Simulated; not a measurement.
Timings for CH4Na2Si: HF and r²SCAN

CH4Na2Si has 8 atoms, and is taken here as neutral and with spin multiplicity 1. A run at the r²SCAN-D4/def2-SVP level (82 basis functions) needed 8.8 s, on 2 threads of an Intel Xeon at 2.5 GHz (Skylake/Cascade Lake).

Neighbour distances include: Na–Si 2.85 Å, Na–Na 2.88 Å, Si–C 1.76 Å, Na–H 1.65 to 2.45 Å. Single points, computed with an electronic-structure code. Each one ran with 2 threads of an Intel Xeon at 2.5 GHz (Skylake/Cascade Lake).

Method     Basis                    Energy (hartree)  Wall time  Notes
r²SCAN-D4  def2-SVP (82 functions)  −654.08207        8.8 s      no search from other starts
HF         STO-3G (36 functions)    −644.74276        1.9 s

No ratio is drawn from the two times, since the runs differ in settings. A busy host probably lengthened the run of r²SCAN-D4/def2-SVP.

The r²SCAN-D4/def2-SVP run was launched with:
    dft run input.yaml --threads 2 --pin off --max-ram 4350MiB --events-out events.jsonl --progress --plain --runs-dir runs

Each time is the wall time of a single run on a shared host, where other jobs can slow it. The times of the program are those of a development build of December 2026. Unless noted, its times include a search for a lower state from other starts. Results belong to these settings; their convergence is not shown here.
